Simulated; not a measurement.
# The cost of calculations on InSiNH5F3

InSiNH5F3 (SMILES F[SiH2][NH2+][InH-]([F])[F]) has 11 atoms, and is taken here as neutral and with spin multiplicity 1. A run at the r²SCAN-D4/def2-SVP level (125 basis functions) took 1.5 s, on 2 threads of an Intel Xeon 6975P-C (Granite Rapids). Every run below took under ten seconds.

Neighbour distances include: In–F 1.96 Å, In–N 2.31 Å, Si–F 1.62 Å, Si–N 1.79 Å. Single points, run with an electronic-structure code. Hardware for each run: 2 threads of an Intel Xeon 6975P-C (Granite Rapids).

| Method | Basis | Energy (hartree) | HOMO–LUMO gap (eV) | Wall time | Notes |
| --- | --- | --- | --- | --- | --- |
| r²SCAN-D4 | def2-SVP (125 functions) | −836.57351 | 6.45 | 1.5 s | no search from other starts; core potential |
| HF | STO-3G (61 functions) | −6319.31776 | – | 0.46 s |  |

No ratio is drawn from the two times, since the runs differ in settings.

The r²SCAN-D4/def2-SVP run was launched with `dft run input.yaml --threads 2 --pin off --max-ram 5220MiB --events-out events.jsonl --progress --plain --runs-dir runs`.

Each time is the wall time of a single run on a shared host, where other jobs can slow it. The program was a development build of December 2026, and later builds may differ in speed. Unless noted, its times include a search for a lower state from other starts. Results belong to these settings; their convergence is not shown here.
